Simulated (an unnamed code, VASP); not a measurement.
CsAg3Te2: results and run times by method

The system is a crystal of composition CsAg3Te2. A relaxation of cell and atoms at the r²SCAN+rVV10 level (6 atoms, 6×6×6 k mesh) took 11 min in the unnamed code, on 2 threads of an Arm Neoverse V1.

Starting cell: 6 atoms, space group Imm2, edges of 6.347 Å, angles of 130.8°, 113.5° and 87°, 28.22 Å³ per atom. Relaxation of cell and atoms, computed with the unnamed code. Settings: plane waves to 500 eV with PAW; a 6×6×6 k mesh; no spin polarisation. r²SCAN+rVV10 took 11 min on 2 threads of an Arm Neoverse V1. Result: relaxed volume 29.32 Å³/atom, no gap.

The cell is the same as at the start above. Single point with forces and stress, run with VASP 6.6.1. Settings: plane waves to 500 eV with PAW (Ag, Cs_sv, Te); a 6×6×6 k mesh; no spin polarisation; PBEsol. Result: no gap, pressure 0.0 GPa, largest force 0.007 eV/Å.

The r²SCAN+rVV10 run was launched with:
    dft run input.yaml --threads 2 --pin off --max-ram 2211MiB --backend cpu --events-out ev --progress --plain --runs-dir out

Times are wall-clock times, each measured once on a shared host, where other jobs can slow it. The times of the unnamed code are those of a development build of December 2026. The results hold for the settings shown, and need not be converged.
